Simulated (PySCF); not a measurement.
# The cost of calculations on BHOF

BHOF has 4 atoms, and is taken here as neutral and with spin multiplicity 2. A run at the CCSD(T)/6-31G* level (44 basis functions) needed 7.2 s in PySCF, on 1 thread of an Arm Neoverse V1. Every run below took under a minute.

Neighbour distances: B–F 1.32 Å, B–O 1.34 Å, O–H 0.97 Å. Single points, run with PySCF 2.14.0. Settings: 6-31G* (44 functions); unrestricted. Each run used 1 thread of an Arm Neoverse V1.

| Method | Energy (hartree) | Correlation energy (hartree) | Dipole (D) | Wall time | Notes |
| --- | --- | --- | --- | --- | --- |
| PBE | −200.31585 | – | 1.71 | 6.9 s |  |
| r²SCAN | −200.43998 | – | 1.66 | 15 s |  |
| B3LYP | −200.53415 | – | 1.62 | 7.8 s |  |
| PBE0 | −200.32370 | – | 1.66 | 7.5 s |  |
| ωB97M-V | −200.47159 | – | 1.63 | 29 s |  |
| B2PLYP | −200.36238 | – | – | 8.1 s | 3 frozen orbitals |
| CCSD(T) | −200.02907 | −0.42079 | – | 7.2 s | 3 frozen orbitals |

No ratio to PBE is drawn for the higher levels, since the runs differ in settings.

The CCSD(T) run was launched with `OMP_NUM_THREADS=1 python run.py`.

Times are wall-clock times, each measured once on a shared host, where other jobs can slow it. Results belong to these settings; their convergence is not shown here.
